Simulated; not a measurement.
# How long does HSE06 take for CdS?

The system is a periodic cell of composition CdS. A run at the HSE06 level (72 atoms, 1×1×1 shifted k mesh) finished in 73 s, on one NVIDIA H100 GPU and 4 threads of an AMD EPYC 7R13 (Zen 3). Every run below took under five minutes.

Cell: 72 atoms, space group P6_3mc, edges of 12.492, 12.492 and 13.535 Å, angles of 90°, 90° and 120°, 25.40 Å³ per atom. Single points with forces, run with an electronic-structure code. Settings: a 1×1×1 shifted k mesh; no spin polarisation. Each run used one NVIDIA H100 GPU and 4 threads of an AMD EPYC 7R13 (Zen 3).
- PBE (plane waves to 420 eV with PAW (an earlier set)): 2.3 s; gap 2.48 eV, largest force 0.026 eV/Å
- r²SCAN (plane waves to 500 eV with PAW (an earlier set); also stress): 3.5 s; gap 2.90 eV, pressure −0.1 GPa, largest force 0.027 eV/Å
- HSE06 (plane waves to 420 eV with PAW (an earlier set); also stress): 73 s; gap 3.51 eV, pressure 0.1 GPa, largest force 0.025 eV/Å

No ratio to PBE is drawn for r²SCAN or HSE06, since the runs differ in settings. The gap is 1.03 eV wider with HSE06 than with PBE.

Times are wall-clock times, each measured once on a host shared with other jobs, which makes it rough. Other jobs may have used the GPU too. The times of the program are those of a development build of December 2026. Gaps are read on the k mesh, which can miss the band edges. The results hold for the settings shown, and need not be converged.
